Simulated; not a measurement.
# Cd2ZnTe3 at 2 levels of theory: results, times and hardware

The system is a crystal of composition Cd2ZnTe3. A run at the r²SCAN level (12 atoms, 12×12×2 k mesh) finished in 11 min, on 4 threads of an Arm Neoverse V1.

Cell: 12 atoms, space group P6_3mc, edges of 4.565, 4.565 and 22.606 Å, angles of 90°, 90° and 120°, 34.00 Å³ per atom. Single points with forces and stress, run with an electronic-structure code. Settings: no spin polarisation. Each one ran with 4 threads of an Arm Neoverse V1.
- PBE (plane waves to 420 eV with PAW; 6×6×1 mesh): 9.4 s; gap 0.60 eV, pressure 0.0 GPa, largest force 0.007 eV/Å
- r²SCAN (plane waves to 500 eV with PAW; 12×12×2 mesh; also bands on a path, DOS, populations and fields on a grid): 11 min; gap 1.10 eV, pressure −1.2 GPa, largest force 0.029 eV/Å

No cost ratio is given, since the runs differ in settings.

The r²SCAN run was launched with `dft run input.yaml --threads 4 --pin off --max-ram 8192MiB --backend cpu --events-out ev --progress --plain --runs-dir out`.

Each time is the wall time of a single run on a host shared with other jobs, which makes it rough. The times of the program are those of a development build of December 2026. Gaps are read on the k mesh, which can miss the band edges. The results hold for the settings shown, and need not be converged.
